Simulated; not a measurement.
# Si2NH9O2F2 at 12 levels of theory: results, times and hardware

Si2NH9O2F2 has 16 atoms, and is taken here as neutral and with spin multiplicity 1. A run at the CCSD(T)/def2-TZVPP level (365 basis functions) took 45 s, on one NVIDIA H100 GPU and 5 threads of an AMD EPYC 7R13 (Zen 3). Every run below took under a minute.

Neighbour distances include: Si–F 1.58 to 1.59 Å, Si–O 1.61 Å, Si–N 1.69 Å, Si–H 1.48 to 1.49 Å. No bond of normal length joins SiNH3OF2, SiH4 and H2O, which come within 2.12 Å. The geometry need not be a minimum. Single points, run with an electronic-structure code.

| Method | Basis | Energy (hartree) | Correlation energy (hartree) | HOMO–LUMO gap (eV) | Wall time | Hardware | Notes |
| --- | --- | --- | --- | --- | --- | --- | --- |
| BLYP-D4 | def2-TZVPP (365 functions) | −989.66673 | – | – | 16 s | 1 × NVIDIA H100 + 5 threads, AMD EPYC 7R13 (Zen 3) |  |
| PBE-D4 | def2-TZVPP (365 functions) | −988.99516 | – | – | 16 s | 1 × NVIDIA H100 + 5 threads, AMD EPYC 7R13 (Zen 3) |  |
| B97M-V | def2-TZVPP (365 functions) | −989.44371 | – | – | 15 s | 1 × NVIDIA H100 + 5 threads, AMD EPYC 7R13 (Zen 3) |  |
| r²SCAN-D4 | def2-TZVPP (365 functions) | −989.48412 | – | – | 12 s | 1 × NVIDIA H100 + 5 threads, AMD EPYC 7R13 (Zen 3) |  |
| HF | STO-3G (52 functions) | −973.96797 | – | – | 0.30 s | 5 threads, AMD EPYC 7R13 (Zen 3) |  |
| B3LYP-D4 | def2-TZVPP (365 functions) | −989.79186 | – | – | 12 s | 1 × NVIDIA H100 + 5 threads, AMD EPYC 7R13 (Zen 3) |  |
| PBE0-D4 | def2-TZVPP (365 functions) | −989.06165 | – | 8.38 | 13 s | 1 × NVIDIA H100 + 5 threads, AMD EPYC 7R13 (Zen 3) |  |
| ωB97M-V | def2-TZVPP (365 functions) | −989.55206 | – | – | 13 s | 1 × NVIDIA H100 + 5 threads, AMD EPYC 7R13 (Zen 3) |  |
| PBE-QIDH | def2-TZVPP (365 functions) | −988.84464 | – | – | 20 s | 1 × NVIDIA H100 + 5 threads, AMD EPYC 7R13 (Zen 3) | 15 frozen orbitals |
| MP2 | def2-QZVPP (695 functions) | −988.24981 | −1.60262 | – | 22 s | 1 × NVIDIA H100 + 5 threads, AMD EPYC 7R13 (Zen 3) | 15 frozen orbitals |
| RPA@PBE | def2-TZVPP (365 functions) | −988.85667 | −2.33923 | – | 26 s | 1 × NVIDIA H100 + 5 threads, AMD EPYC 7R13 (Zen 3) | 15 frozen orbitals |
| CCSD(T) | def2-TZVPP (365 functions) | −988.17825 | −1.57020 | – | 45 s | 1 × NVIDIA H100 + 5 threads, AMD EPYC 7R13 (Zen 3) | 15 frozen orbitals |

No ratio to PBE-D4/def2-TZVPP is drawn for the higher levels, because of different settings or a GPU on a shared host.

The CCSD(T)/def2-TZVPP run was launched with `dft run in.yaml --threads 5 --pin off --events-out ev --progress --plain --max-ram 66560MiB --backend cuda --devices 0, --max-vram 37GiB`.

Each time is the wall time of a single run on a shared host, where other jobs can slow it. Other jobs may have used the GPU too. The program was a development build of December 2026, and later builds may differ in speed. Unless noted, its times include a search for a lower state from other starts. Results belong to these settings; their convergence is not shown here.
